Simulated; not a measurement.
# How long does PBE0 take for C2H6Ge?

C2H6Ge has 9 atoms, and is taken here with a charge of −1 and with spin multiplicity 2. A run at the PBE0-D4/def2-TZVPD level (182 basis functions) took 42 s, on 4 threads of an Intel Xeon at 2.5 GHz, building on an earlier run.

Neighbour distances: Ge–C 1.94 Å, C–C 1.33 Å, Ge–H 1.54 Å, C–H 1.09 Å. Single points, computed with an electronic-structure code. Settings: def2-TZVPD (182 functions); unrestricted; no search from other starts; started from an earlier run. Each one ran with 4 threads of an Intel Xeon at 2.5 GHz.
- PBE-D4: 12 s; energy −2156.33973 hartree
- r²SCAN-D4: 23 s; energy −2156.70220 hartree
- PBE0-D4: 42 s; energy −2156.40184 hartree

No ratio to PBE-D4 is drawn for r²SCAN-D4 or PBE0-D4, because of a start from an earlier run. The highest filled level lies above zero in at least one run, where the extra charge is then held only by the finite basis.

The PBE0-D4 run was launched with `dft run in.yaml --threads 4 --pin off --events-out ev --progress --plain --max-ram 3916MiB`.

Each time is the wall time of a single run on a shared host, where other jobs can slow it. The times of the program are those of a development build of December 2026. The results hold for the settings shown, and need not be converged.
